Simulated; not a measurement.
How long does CCSD(T) take for SiNO?

SiNO has 3 atoms, and is taken here as neutral and with spin multiplicity 2. A run at the CCSD(T)/def2-QZVPP level (184 basis functions) needed 5.9 min, on 4 threads of an Arm Neoverse V1. Every run below took under ten minutes.

Neighbour distances: Si–O 1.71 Å, N–O 1.29 Å. Single points, computed with an electronic-structure code.

Method         Basis                       Energy (hartree)  Correlation energy (hartree)  Wall time  Hardware                                            Notes
BLYP           def2-QZVPP (184 functions)  −419.37699        –                             64 s       1 thread, Arm Neoverse V1                           unrestricted
PBE            def2-QZVPP (184 functions)  −419.09823        –                             48 s       1 thread, Arm Neoverse V1                           unrestricted
B97M-V         def2-QZVPP (184 functions)  −419.25978        –                             2.6 min    1 thread, Arm Neoverse V1                           unrestricted
r²SCAN         def2-QZVPP (184 functions)  −419.28634        –                             72 s       1 thread, Arm Neoverse V1                           unrestricted
HF             def2-QZVPP (184 functions)  −418.20892        –                             43 s       1 thread, Arm Neoverse V1                           unrestricted
B3LYP          def2-QZVPP (184 functions)  −419.39693        –                             54 s       1 thread, Arm Neoverse V1                           unrestricted
PBE0           def2-QZVPP (184 functions)  −419.11277        –                             48 s       1 thread, Arm Neoverse V1                           unrestricted
ωB97M-V        def2-QZVPP (184 functions)  −419.32286        –                             2.7 min    1 thread, Arm Neoverse V1                           unrestricted
B2PLYP         def2-QZVPP (184 functions)  −419.17887        –                             54 s       1 thread, Arm Neoverse V1                           7 frozen orbitals; unrestricted
MP2            cc-pVDZ (46 functions)      −418.41628        −0.37078                      2.9 s      1 thread, Arm Neoverse V1                           7 frozen orbitals; restricted open-shell
RPA@PBE        cc-pVDZ (46 functions)      −418.68331        −0.60705                      16 s       1 thread, Arm Neoverse V1                           7 frozen orbitals; unrestricted
MRCISD+Q(5,7)  6-31G (31 functions)        −418.27006        –                             15 s       1 thread, Arm Neoverse V1                           frozen core; restricted open-shell; density fitting
CCSD(T)        def2-TZVPP (104 functions)  −418.67645        −0.48184                      30 s       1 × NVIDIA H100 + 2 threads, AMD EPYC 7R13 (Zen 3)  7 frozen orbitals; unrestricted
CCSD(T)        def2-QZVPP (184 functions)  −418.72402        −0.51509                      5.9 min    4 threads, Arm Neoverse V1                          7 frozen orbitals; unrestricted

No ratio to PBE/def2-QZVPP is drawn for the higher levels, because of different hardware or settings or searches for a lower state. ⟨S²⟩ of the unrestricted determinant reaches 1.80, against 0.75 for a pure spin state. A busy host probably lengthened the run of CCSD(T)/def2-TZVPP.

The CCSD(T)/def2-QZVPP run was launched with:
    dft run in.yaml --threads 4 --pin off --events-out ev --progress --plain --max-ram 9574MiB

Times are wall-clock times, each measured once on a host shared with other jobs, which makes it rough. Other jobs may have used the GPU too. The program was a development build of December 2026, and later builds may differ in speed. Unless noted, its times include a search for a lower state from other starts. The results hold for the settings shown, and need not be converged.
